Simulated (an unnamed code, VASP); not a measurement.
# K2BaH4: PBEsol and r²SCAN

The system is a crystal of composition K2BaH4. A relaxation of cell and atoms at the r²SCAN+rVV10 level (7 atoms, 4×4×4 k mesh) finished in 66 s in the unnamed code, on 4 threads of an Arm Neoverse V1.

Starting cell: 7 atoms, space group P-42m, edges of 5.810, 5.810 and 6.694 Å, angles of 90°, 32.28 Å³ per atom. Relaxation of cell and atoms, run with the unnamed code. Settings: plane waves to 500 eV with PAW; a 4×4×4 k mesh; no spin polarisation. r²SCAN+rVV10 took 66 s on 4 threads of an Arm Neoverse V1. Result: relaxed volume 31.83 Å³/atom, gap 3.13 eV.

The cell is the same as at the start above. Single point with forces and stress, run with VASP 6.6.1. Settings: plane waves to 500 eV with PAW (Ba_sv, H, K_sv); a 4×4×4 k mesh; no spin polarisation; PBEsol. Result: gap 2.74 eV, pressure 0.0 GPa, largest force 0.033 eV/Å.

The r²SCAN+rVV10 run was launched with `dft run input.yaml --threads 4 --pin off --max-ram 4608MiB --backend cpu --events-out ev --progress --plain --runs-dir out`.

Times are wall-clock times, each measured once on a shared host, where other jobs can slow it. The times of the unnamed code are those of a development build of December 2026. Gaps are read on the k mesh, which can miss the band edges. Results belong to these settings; their convergence is not shown here.
